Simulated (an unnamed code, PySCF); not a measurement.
# C3H9Si: results and run times by method

C3H9Si (SMILES C[C](C)[SiH3]) has 13 atoms, and is taken here as neutral and with spin multiplicity 2.

Neighbour distances: Si–C 1.85 Å, C–C 1.49 Å, Si–H 1.47 Å, C–H 1.09 to 1.10 Å. Single points, run with the unnamed code. Settings: unrestricted. Each one ran with 2 threads of an Arm Neoverse V2.
- r²SCAN-D4 (def2-SVP, 105 functions; no search from other starts): 3.0 s; energy −408.88862 hartree
- HF (STO-3G, 33 functions): 0.14 s; energy −403.02978 hartree

No ratio is drawn from the two times, since the runs differ in settings.

Another geometry was used too. Neighbour distances: Si–C 1.86 Å, C–C 1.49 Å, Si–H 1.50 Å, C–H 1.10 to 1.11 Å. Single point, run with PySCF 2.14.0 (with in-house routines). Settings: def2-TZVP (184 functions); unrestricted; density fitting. M06-2X result: energy −409.12797 hartree, dipole 1.11 D.

The r²SCAN-D4/def2-SVP run was launched with `dft run input.yaml --threads 2 --pin off --max-ram 4350MiB --events-out events.jsonl --progress --plain --runs-dir runs`.

Each time is the wall time of a single run on a shared host, where other jobs can slow it. The times of the unnamed code are those of a development build of December 2026. Unless noted, its times include a search for a lower state from other starts. Results belong to these settings; their convergence is not shown here.
